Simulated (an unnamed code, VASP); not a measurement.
Timings for SnSe2: PBE, HSE06 and more

The system is a crystal of composition SnSe2. A run at the HSE06 level (6 atoms, 6×6×2 k mesh) needed 63 s in the unnamed code, on 4 threads of an Arm Neoverse V1.

Cell: 6 atoms, space group P6_3/mmc, edges of 3.816, 3.816 and 11.746 Å, angles of 90°, 90° and 120°, 24.68 Å³ per atom. Single points with forces and stress, run with the unnamed code. Settings: no spin polarisation.

Method  Basis        k mesh   Gap (eV)  Pressure (GPa)  Largest force (eV/Å)  Wall time  Hardware                          Notes
PBE     PAW, 420 eV  12×12×2  none      2.6             0.324                 11 s       2 threads, AMD EPYC 7R13 (Zen 3)  also bands on a path and fields on a grid
r²SCAN  PAW, 500 eV  6×6×2    none      1.1             0.007                 4.4 s      4 threads, Arm Neoverse V1
HSE06   PAW, 420 eV  6×6×2    none      −0.2            0.129                 63 s       4 threads, Arm Neoverse V1

No ratio to PBE is drawn for r²SCAN or HSE06, since the runs differ in hardware and settings.

Starting cell: 6 atoms, space group P6_3/mmc, edges of 5.151, 5.151 and 6.310 Å, angles of 90°, 90° and 120°, 24.16 Å³ per atom. Relaxation of cell and atoms, computed with VASP 6.6.1. Settings: plane waves to 600 eV with PAW (Se, Sn_d); a 5×5×4 k mesh; no spin polarisation; r²SCAN. Result: relaxed volume 23.20 Å³/atom, no gap.

The HSE06 run was launched with:
    dft run input.yaml --threads 4 --pin off --max-ram 4608MiB --backend cpu --events-out ev --progress --plain --runs-dir out

Each time is the wall time of a single run on a host shared with other jobs, which makes it rough. The unnamed code was a development build of December 2026, and later builds may differ in speed. The results hold for the settings shown, and need not be converged.
